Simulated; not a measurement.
# ZnPNH4 at 2 levels of theory: results, times and hardware

ZnPNH4 has 7 atoms, and is taken here with a charge of +1 and with spin multiplicity 2. A run at the B3LYP/def2-mTZVPP level (104 basis functions) took 20 s, on 2 threads of an Arm Neoverse V1. Every run below took under a minute.

Neighbour distances include: Zn–N 1.83 Å, P–N 1.70 Å, Zn–H 1.52 Å, P–H 1.43 Å. Single points with forces, computed with an electronic-structure code. Each one ran with 2 threads of an Arm Neoverse V1.
- B3LYP (def2-mTZVPP, 104 functions; unrestricted): 20 s; energy −2177.66130 hartree
- ωB97 (def2-SVPD, 110 functions; restricted open-shell): 7.0 s; energy −2177.29437 hartree

No ratio is drawn from the two times, since the runs differ in settings.

The B3LYP/def2-mTZVPP run was launched with `dft run in.yaml --threads 2 --pin off --events-out ev --progress --plain --max-ram 4352MiB`.

Each time is the wall time of a single run on a shared host, where other jobs can slow it. The times of the program are those of a development build of December 2026. Unless noted, its times include a search for a lower state from other starts. Results belong to these settings; their convergence is not shown here.
